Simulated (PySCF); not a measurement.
# Timings for B2H5Cl: revPBE and PBE0

B2H5Cl has 8 atoms, and is taken here as neutral and with spin multiplicity 1. An NMR calculation at the PBE0/cc-pVTZ level (164 basis functions) took 5.1 s in PySCF, on 1 thread of an Arm Neoverse V2.

Neighbour distances: B–Cl 1.67 to 1.93 Å, B–H 1.17 to 1.19 Å. NMR calculations, run with PySCF 2.14.0 (with in-house routines). Settings: density fitting. Each run used 1 thread of an Arm Neoverse V2.
- revPBE (pcSseg-1, 83 functions): 3.4 s; mean H shielding 26.90 ppm, HOMO–LUMO gap 3.77 eV
- PBE0 (cc-pVTZ, 164 functions): 5.1 s; mean H shielding 27.01 ppm, HOMO–LUMO gap 6.09 eV

No ratio is drawn from the two times, since the runs differ in settings.

Each time is the wall time of a single run on a shared host, where other jobs can slow it. The results hold for the settings shown, and need not be converged.
